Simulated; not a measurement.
# The cost of calculations on CH9PSn

CH9PSn has 12 atoms, and is taken here as neutral and with spin multiplicity 1. A geometry optimisation at the BHLYP/def2-SVP level (103 basis functions) needed 69 s, on 2 threads of an Arm Neoverse V1. Every run below took under five minutes.

Neighbour distances at the start: Sn–C 2.15 Å, Sn–H 1.71 to 1.72 Å, P–H 1.41 to 1.42 Å, C–H 1.09 Å. No bond of normal length joins CH6Sn and PH3, which come within 2.14 Å. Geometry optimisation, computed with an electronic-structure code. Settings: def2-SVP (103 functions); core potential. BHLYP took 69 s on 2 threads of an Arm Neoverse V1. Result: energy −598.87055 hartree, dipole 0.93 D.

Neighbour distances at the start: Sn–C 2.17 Å, Sn–H 1.73 to 1.74 Å, P–H 1.43 to 1.45 Å, C–H 1.11 Å. No bond of normal length joins CH6Sn and PH3, which come within 1.87 Å. Geometry optimisation, computed with an electronic-structure code. Settings: def2-SVP (103 functions); core potential. PBE-D4 took 36 s on 2 threads of an Arm Neoverse V2. Result: energy −598.73906 hartree, dipole 1.43 D.

The BHLYP run was launched with `dft run input.yaml --threads 2 --pin off --max-ram 3072MiB --backend cpu --events-out ev --progress --plain --runs-dir out`.

Each time is the wall time of a single run on a shared host, where other jobs can slow it. The program was a development build of December 2026, and later builds may differ in speed. Unless noted, its times include a search for a lower state from other starts. The results hold for the settings shown, and need not be converged.
